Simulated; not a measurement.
# Timings for AlSi2NH4: MP2 and CCSD(T)

AlSi2NH4 (SMILES N1[SiH]2[AlH][SiH]12) has 8 atoms, and is taken here as neutral and with spin multiplicity 1. A run at the CCSD(T)/def2-SVP level (88 basis functions) needed 2.9 s, on 1 thread of an Intel Xeon 6975P-C (Granite Rapids). Every run below took under ten seconds.

Neighbour distances include: Si–Si 2.64 Å, Al–Si 2.42 Å, Si–N 1.81 Å, Si–H 1.54 Å. Single points, computed with an electronic-structure code. Each one ran with 1 thread of an Intel Xeon 6975P-C (Granite Rapids).
- MP2 (def2-TZVPP, 213 functions; 16 frozen orbitals): 5.4 s; energy −877.06727 hartree, correlation energy −0.53127 hartree
- CCSD(T) (def2-SVP, 88 functions; 16 frozen orbitals): 2.9 s; energy −876.66909 hartree, correlation energy −0.49313 hartree

No ratio is drawn from the two times, since the runs differ in settings.

The CCSD(T)/def2-SVP run was launched with `dft run input.yaml --threads 1 --pin off --max-ram 2610MiB --events-out events.jsonl --progress --plain --runs-dir runs`.

Times are wall-clock times, each measured once on a host shared with other jobs, which makes it rough. The program was a development build of December 2026, and later builds may differ in speed. Unless noted, its times include a search for a lower state from other starts. Results belong to these settings; their convergence is not shown here.
